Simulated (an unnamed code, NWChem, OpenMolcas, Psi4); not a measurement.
How long does CCSD(T) take for C4H5N?

C4H5N (SMILES C=CCC#N) has 10 atoms, and is taken here as neutral and with spin multiplicity 1. A run at the CCSD(T)/def2-SVP level (95 basis functions) finished in 32 s in the unnamed code, on 1 thread of an Arm Neoverse V1.

Neighbour distances: C–N 1.15 Å, C–C 1.32 to 1.50 Å, C–H 1.08 to 1.10 Å. Single points, computed with the unnamed code. Each run used 1 thread of an Arm Neoverse V1.

Method          Basis                    Energy (hartree)  Correlation energy (hartree)  HOMO–LUMO gap (eV)  Wall time  Notes
BLYP            def2-SVP (95 functions)  −209.89588        –                             5.80                6.6 s
PBE             def2-SVP (95 functions)  −209.71179        –                             5.82                6.9 s
r²SCAN          def2-SVP (95 functions)  −209.85232        –                             6.27                11 s
HF              def2-SVP (95 functions)  −208.64433        –                             14.73               3.6 s
B3LYP           def2-SVP (95 functions)  −209.98795        –                             7.61                8.1 s
HSE06           def2-SVP (95 functions)  −209.71924        –                             7.29                8.7 s
PBE0            def2-SVP (95 functions)  −209.73102        –                             8.08                8.1 s
B2PLYP          def2-SVP (95 functions)  −209.76022        –                             –                   13 s       5 frozen orbitals
MP2             def2-SVP (95 functions)  −209.32490        −0.68057                      –                   4.2 s      5 frozen orbitals
RPA@PBE         def2-SVP (95 functions)  −209.68932        −1.07972                      –                   13 s       5 frozen orbitals
SC-NEVPT2(6,6)  cc-pVDZ (95 functions)   −209.49209        –                             –                   4.5 s
CCSD(T)         def2-SVP (95 functions)  −209.39161        −0.74727                      –                   32 s       5 frozen orbitals

At the same numerical settings on the same kind of machine, B2PLYP/def2-SVP took about 1.8 times as long as PBE/def2-SVP, MP2/def2-SVP about 0.61 times and RPA@PBE/def2-SVP about 1.8 times. A ratio under one can come from fewer iterations or a quieter host. No ratio to PBE/def2-SVP is drawn for B3LYP/def2-SVP, SC-NEVPT2(6,6)/cc-pVDZ or CCSD(T)/def2-SVP, because of different settings or possibly different loads on the hosts. MP2/def2-SVP gives 91 % of the correlation energy of CCSD(T)/def2-SVP.

The geometry is the same as above. Single points, computed with Psi4 1.11. Settings: def2-SVP (95 functions).

Method      Energy (hartree)  Correlation energy (hartree)  HOMO–LUMO gap (eV)  Dipole (D)  Hardware                                               Notes
revPBE      −209.92906        –                             5.84                3.54        1 thread, Intel Xeon 6975P-C (Granite Rapids)
TPSS        −210.02540        –                             6.06                3.59        1 thread, Intel Xeon 6975P-C (Granite Rapids)
HF          −208.64433        –                             14.73               3.93        1 thread, AMD EPYC 9R14 (Zen 4)                        also forces
TPSSh       −210.00214        –                             6.94                3.63        1 thread, Intel Xeon 6975P-C (Granite Rapids)
DSD-PBEP86  −209.53163        –                             –                   –           1 thread, Intel Xeon Platinum 8259CL (Cascade Lake)    5 frozen orbitals; density fitting for correlation
MP2         −209.32490        −0.68057                      –                   –           1 thread, AMD EPYC 9R14 (Zen 4)                        5 frozen orbitals
MP3         −209.35240        −0.70806                      –                   –           1 thread, Intel Xeon Platinum 8259CL (Cascade Lake)    5 frozen orbitals
CCSD(T)     −209.39161        −0.74727                      –                   –           1 thread, Intel Xeon Platinum 8488C (Sapphire Rapids)  5 frozen orbitals

MP2 gives 91 % of the correlation energy of CCSD(T).

The geometry is the same as above. Single points, computed with NWChem 7.3.0. Settings: def2-SVP (95 functions).

Method   Energy (hartree)  Correlation energy (hartree)  HOMO–LUMO gap (eV)  Dipole (D)  Hardware                                                Notes
PBE      −209.71179        –                             5.82                3.56        1 thread, AMD EPYC 9R14 (Zen 4)                         also forces
M06-L    −209.95796        –                             –                   –           1 thread, Intel Xeon at 2.8 GHz (Skylake/Cascade Lake)  also forces
HF       −208.64433        –                             –                   3.93        1 thread, Intel Xeon 6975P-C (Granite Rapids)           also forces
PBE0     −209.73102        –                             8.08                3.68        1 thread, Intel Xeon at 2.8 GHz (Skylake/Cascade Lake)  also forces
B2PLYP   −209.76022        –                             –                   –           1 thread, Intel Xeon at 2.8 GHz (Skylake/Cascade Lake)  5 frozen orbitals
MP2      −209.32490        −0.68057                      –                   –           1 thread, Intel Xeon 6975P-C (Granite Rapids)           5 frozen orbitals; also forces
CCSD(T)  −209.39161        −0.74727                      –                   –           1 thread, AMD EPYC 9R14 (Zen 4)                         5 frozen orbitals

MP2 gives 91 % of the correlation energy of CCSD(T).

The geometry is the same as above. Single points, computed with OpenMolcas 26.06. Settings: def2-SVP (95 functions). Hardware for each run: 1 thread of an Intel Xeon Platinum 8375C (Ice Lake).

Method  Energy (hartree)  Correlation energy (hartree)  HOMO–LUMO gap (eV)  Dipole (D)  Notes
PBE     −209.71179        –                             5.82                3.56        also forces
r²SCAN  −209.85231        –                             6.27                3.72        also forces
HF      −208.64433        –                             14.73               3.93        also forces
PBE0    −209.73102        –                             8.08                3.68        also forces
B2PLYP  −209.76022        –                             –                   –           5 frozen orbitals
MP2     −209.32490        −0.68057                      –                   –           5 frozen orbitals

The CCSD(T)/def2-SVP (unnamed code) run was launched with:
    dft run input.yaml --threads 1 --pin off --max-ram 3480MiB --events-out events.jsonl --progress --plain --runs-dir runs

Each time is the wall time of a single run on a host shared with other jobs, which makes it rough. The times of the unnamed code are those of a development build of December 2026. Unless noted, its times include a search for a lower state from other starts. Results belong to these settings; their convergence is not shown here.
